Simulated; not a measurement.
The cost of calculations on Si4PH12O3

The system is Si4PH12O3 in a periodic box with a charge of +1 per cell. A run at the HSE06 level (20 atoms, 1×1×1 k mesh) took 48 s, on 8 threads of an AMD EPYC (Zen 3). Every run below took under a minute.

Cell: 20 atoms, edges of 15.000 Å, angles of 90°. Single points with forces, computed with an electronic-structure code. Settings: a 1×1×1 k mesh; no spin polarisation. Each one ran with 8 threads of an AMD EPYC (Zen 3).

Method  Basis        Gap (eV)  Largest force (eV/Å)  Wall time
LDA     PAW, 420 eV  5.24      4.139                 7.4 s
PBE     PAW, 420 eV  5.43      3.980                 9.2 s
r²SCAN  PAW, 500 eV  6.06      4.255                 52 s
HSE06   PAW, 420 eV  6.96      4.438                 48 s

On like hardware and at like settings, HSE06 took about 5.2 times as long as PBE. No ratio to PBE is drawn for r²SCAN, since the runs differ in settings. The gap is 1.53 eV wider with HSE06 than with PBE. The forces show that the atoms are well away from equilibrium.

The HSE06 run was launched with:
    dft run input.yaml --threads 8 --pin off --max-ram 32768MiB --backend cpu --events-out ev --progress --plain --runs-dir out

Each time is the wall time of a single run on a host shared with other jobs, which makes it rough. The program was a development build of December 2026, and later builds may differ in speed. Gaps lie between the cell's highest filled and lowest empty level on the k mesh. The results hold for the settings shown, and need not be converged.
